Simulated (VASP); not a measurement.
# Timings for YTe: LDA, r²SCAN and more

The system is a crystal of composition YTe. A run at the r²SCAN level (2 atoms, 8×8×8 k mesh) needed 2.2 min in VASP, with 1 MPI rank on an AMD EPYC (Zen 5).

Cell: 2 atoms, space group F-43m, edges of 4.844 Å, angles of 60°, 40.18 Å³ per atom. Single points, computed with VASP 6.6.1. Settings: no spin polarisation.
- LDA (plane waves to 500 eV with PAW (Te, Y_sv); 8×8×8 mesh; also fields on a grid): 36 s with 1 MPI rank on an Intel Xeon Platinum 8481C (Sapphire Rapids); no gap, pressure −2.4 GPa
- RPBE (plane waves to 500 eV with PAW (Te, Y_sv); 8×8×8 mesh; also fields on a grid): 75 s with 1 MPI rank on an Intel Xeon Platinum 8481C (Sapphire Rapids); no gap, pressure 1.4 GPa
- r²SCAN (plane waves to 550 eV with PAW (Te, Y_sv); 8×8×8 mesh; also fields on a grid): 2.2 min with 1 MPI rank on an AMD EPYC (Zen 5); no gap, pressure 0.0 GPa
- r²SCAN (plane waves to 550 eV with PAW (Te, Y_sv); 12×12×12 mesh): 5.6 min with 1 MPI rank on an Intel Xeon; no gap, pressure 0.0 GPa

No ratio to LDA is drawn for r²SCAN (8×8×8 mesh) or r²SCAN (12×12×12 mesh), since the runs differ in hardware and settings. The times of r²SCAN (8×8×8 mesh) and r²SCAN (12×12×12 mesh) include a first step with PBE, which took 31 s and 84 s. A busy host probably lengthened the run of RPBE.

Each step of the r²SCAN (8×8×8 mesh) run was launched with `mpirun -np 1 vasp_std > vasp.out`.

Each time is the wall time of a single run on a shared host, where other jobs can slow it. Results belong to these settings; their convergence is not shown here.
